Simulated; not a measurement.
# What HF and r²SCAN cost for CH3NSiZn

CH3NSiZn (SMILES C1=[SiH][Zn][NH]1) has 7 atoms, and is taken here as neutral and with spin multiplicity 1. A run at the r²SCAN-D4/def2-SVP level (92 basis functions) needed 2.2 s, on 2 threads of an Arm Neoverse V1.

Neighbour distances include: Zn–Si 2.34 Å, Zn–N 2.31 Å, Si–C 1.89 Å, C–N 1.28 Å. Single points, computed with an electronic-structure code. Each run used 2 threads of an Arm Neoverse V1.

| Method | Basis | Energy (hartree) | Wall time | Notes |
| --- | --- | --- | --- | --- |
| r²SCAN-D4 | def2-SVP (92 functions) | −2162.95662 | 2.2 s | no search from other starts |
| HF | STO-3G (40 functions) | −2135.67484 | 1.3 s |  |

No ratio is drawn from the two times, since the runs differ in settings.

The r²SCAN-D4/def2-SVP run was launched with `dft run input.yaml --threads 2 --pin off --max-ram 4350MiB --events-out events.jsonl --progress --plain --runs-dir runs`.

Times are wall-clock times, each measured once on a host shared with other jobs, which makes it rough. The times of the program are those of a development build of December 2026. Unless noted, its times include a search for a lower state from other starts. Results belong to these settings; their convergence is not shown here.
